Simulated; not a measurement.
# C7H18CuPS: results and run times by method

C7H18CuPS (SMILES CC[P+](CC)(CC)[Cu-][S]C) has 28 atoms, and is taken here as neutral and with spin multiplicity 1. A run at the CCSD(T)/def2-TZVPP level (617 basis functions) needed 84 s, on one NVIDIA H100 GPU and 11 threads of an AMD EPYC 7R13 (Zen 3). Every run below took under five minutes.

Neighbour distances include: Cu–S 2.14 Å, Cu–P 2.19 Å, C–S 1.82 Å, C–P 1.83 Å. Single points, computed with an electronic-structure code. Each one ran with one NVIDIA H100 GPU and 11 threads of an AMD EPYC 7R13 (Zen 3).

| Method | Basis | Energy (hartree) | Correlation energy (hartree) | HOMO–LUMO gap (eV) | Dipole (D) | Wall time | Notes |
| --- | --- | --- | --- | --- | --- | --- | --- |
| BLYP-D4 | def2-TZVPP (617 functions) | −2657.83557 | – | 2.89 | – | 2.6 s |  |
| revPBE-D4 | def2-TZVPP (617 functions) | −2657.62156 | – | 2.98 | – | 2.8 s |  |
| B97M-V | def2-TZVPP (617 functions) | −2657.35163 | – | 3.20 | – | 3.4 s |  |
| r²SCAN-D4 | def2-TZVPP (617 functions) | −2657.63717 | – | 3.31 | 7.96 | 3.4 s | also forces |
| BHLYP-D4 | def2-TZVPP (617 functions) | −2657.63849 | – | 6.50 | – | 2.8 s |  |
| HSE06-D4 | def2-TZVPP (617 functions) | −2656.99301 | – | 4.00 | – | 3.4 s |  |
| PBE0-D4 | def2-TZVPP (617 functions) | −2657.03030 | – | 4.77 | – | 2.8 s |  |
| PBE-QIDH | def2-TZVPP (617 functions) | −2656.54761 | – | – | – | 4.4 s | 26 frozen orbitals |
| MP2 | def2-QZVPP (1179 functions) | −2655.27863 | −2.26799 | – | – | 8.0 s | 26 frozen orbitals |
| RPA@PBE | def2-TZVPP (617 functions) | −2656.13280 | −3.34326 | – | – | 4.8 s | 26 frozen orbitals |
| CCSD(T) | def2-TZVPP (617 functions) | −2655.18653 | −2.25073 | – | – | 84 s | 26 frozen orbitals |

No ratio to BLYP-D4/def2-TZVPP is drawn for the higher levels, because of different settings or a GPU on a shared host.

The CCSD(T)/def2-TZVPP run was launched with `dft run in.yaml --threads 11 --pin off --events-out ev --progress --plain --max-ram 174080MiB --backend cuda --devices 0, --max-vram 75GiB`.

Each time is the wall time of a single run on a host shared with other jobs, which makes it rough. The times of the program are those of a development build of December 2026. Unless noted, its times include a search for a lower state from other starts. The results hold for the settings shown, and need not be converged.
